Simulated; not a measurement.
# Timings for GaGeO2F: HF and r²SCAN

GaGeO2F has 5 atoms, and is taken here as neutral and with spin multiplicity 1. A run at the r²SCAN-D4/def2-SVP level (106 basis functions) took 6.9 s, on 1 thread of an AMD EPYC (Zen 3). Every run below took under ten seconds.

Neighbour distances: Ga–Ge 2.98 Å, Ga–F 1.79 Å, Ge–O 1.57 Å. Single points, computed with an electronic-structure code. Each run used 1 thread of an AMD EPYC (Zen 3).

| Method | Basis | Energy (hartree) | HOMO–LUMO gap (eV) | Wall time | Notes |
| --- | --- | --- | --- | --- | --- |
| r²SCAN-D4 | def2-SVP (106 functions) | −4251.31575 | 3.59 | 6.9 s | no search from other starts |
| HF | STO-3G (51 functions) | −4198.17688 | – | 9.3 s |  |

No ratio is drawn from the two times, since the runs differ in settings.

The r²SCAN-D4/def2-SVP run was launched with `dft run input.yaml --threads 1 --pin off --max-ram 2610MiB --events-out events.jsonl --progress --plain --runs-dir runs`.

Each time is the wall time of a single run on a shared host, where other jobs can slow it. The program was a development build of December 2026, and later builds may differ in speed. Unless noted, its times include a search for a lower state from other starts. The results hold for the settings shown, and need not be converged.
